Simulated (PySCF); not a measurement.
# Timings for C6H12O2: revPBE and B3LYP

C6H12O2 (SMILES CC(C)C1COCO1) has 20 atoms, and is taken here as neutral and with spin multiplicity 1. A run at the B3LYP/def2-SVP level (172 basis functions) needed 12 s in PySCF, on 1 thread of an Arm Neoverse V1. Every run below took under a minute.

Neighbour distances: C–O 1.39 to 1.42 Å, C–C 1.53 to 1.54 Å, C–H 1.09 to 1.11 Å. Single points, run with PySCF 2.14.0 (with in-house routines). Settings: density fitting. Each one ran with 1 thread of an Arm Neoverse V1.

| Method | Basis | Energy (hartree) | HOMO–LUMO gap (eV) | Dipole (D) | Wall time | Notes |
| --- | --- | --- | --- | --- | --- | --- |
| revPBE | cc-pVDZ (172 functions) | −386.18086 | 6.65 | 1.02 | 28 s |  |
| B3LYP | def2-SVP (172 functions) | −386.01091 | 8.63 | 1.61 | 12 s | continuum solvent, tetrahydrofuran |

No cost ratio is given, since the runs differ in settings.

Each time is the wall time of a single run on a shared host, where other jobs can slow it. Results belong to these settings; their convergence is not shown here.
